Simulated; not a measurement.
# What PBE and CCSD(T) cost for As5

As5 has 5 atoms, and is taken here with a charge of +1 and with spin multiplicity 1. A run at the CCSD(T)/def2-SVP level (160 basis functions) finished in 54 s, on 4 threads of an Arm Neoverse V2, building on an earlier run. Every run below took under a minute.

Neighbour distances: As–As 2.45 to 2.59 Å. Single points, computed with an electronic-structure code. Settings: no search from other starts. Hardware for each run: 4 threads of an Arm Neoverse V2.

| Method | Basis | Energy (hartree) | Correlation energy (hartree) | HOMO–LUMO gap (eV) | Wall time | Notes |
| --- | --- | --- | --- | --- | --- | --- |
| BLYP-D4 | def2-TZVP (240 functions) | −11179.53514 | – | 2.31 | 3.7 s | started from an earlier run |
| PBE-D4 | def2-TZVP (240 functions) | −11177.61055 | – | 2.33 | 3.8 s | started from an earlier run |
| r²SCAN-D4 | def2-TZVP (240 functions) | −11179.20580 | – | 2.54 | 9.5 s | started from an earlier run |
| HF | STO-3G (90 functions) | −11046.39606 | – | 9.40 | 0.80 s |  |
| PBE0-D4 | def2-TZVP (240 functions) | −11177.90664 | – | 3.91 | 15 s | started from an earlier run; also forces |
| MP2 | def2-TZVP (240 functions) | −11172.13923 | −1.29249 | – | 12 s | 45 frozen orbitals; started from an earlier run |
| RPA@PBE | def2-TZVP (240 functions) | −11172.59272 | −1.85029 | – | 9.0 s | 45 frozen orbitals; started from an earlier run |
| CCSD(T) | def2-SVP (160 functions) | −11170.60580 | −1.16632 | – | 54 s | 45 frozen orbitals; started from an earlier run |

No ratio to PBE-D4/def2-TZVP is drawn for the higher levels, because of different settings or a start from an earlier run.

The CCSD(T)/def2-SVP run was launched with `dft run in.yaml --threads 4 --pin off --events-out ev --progress --plain --max-ram 4787MiB`.

Times are wall-clock times, each measured once on a shared host, where other jobs can slow it. The program was a development build of December 2026, and later builds may differ in speed. Results belong to these settings; their convergence is not shown here.
